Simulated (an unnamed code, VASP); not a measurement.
# The cost of calculations on Sr4

The system is a wire of composition Sr4. A relaxation of the atoms and part of the cell at the r²SCAN level (4 atoms, 1×1×9 k mesh) finished in 4.1 min in the unnamed code, on 2 threads of an Intel Xeon 6975P-C (Granite Rapids).

Starting cell: 4 atoms, edges of 12.900, 9.300 and 7.496 Å, angles of 90°. Relaxation of the atoms and part of the cell, computed with the unnamed code. Further output: populations and fields on a grid. Settings: plane waves to 500 eV with PAW; a 1×1×9 k mesh; spin-polarised. r²SCAN took 4.1 min on 2 threads of an Intel Xeon 6975P-C (Granite Rapids). Result: no gap, net moment 1.11 μB.

Another structure of this composition: 4 atoms, edges of 13.000, 9.300 and 8.550 Å, angles of 90°. Single point with forces, stress and populations, computed with VASP 6.6.1. Settings: plane waves to 520 eV with PAW (Sr_sv); a 1×1×9 k mesh; spin-polarised; PBE.

The r²SCAN run was launched with `dft run input.yaml --threads 2 --pin off --max-ram 5120MiB --backend cpu --events-out ev --progress --plain --runs-dir out`.

Each time is the wall time of a single run on a shared host, where other jobs can slow it. The times of the unnamed code are those of a development build of December 2026. With spin, its times can include a search for a lower state. The 1×1×9 mesh is coarse, and a denser one would cost more. Some runs may not have reached the lowest state. Results belong to these settings; their convergence is not shown here.
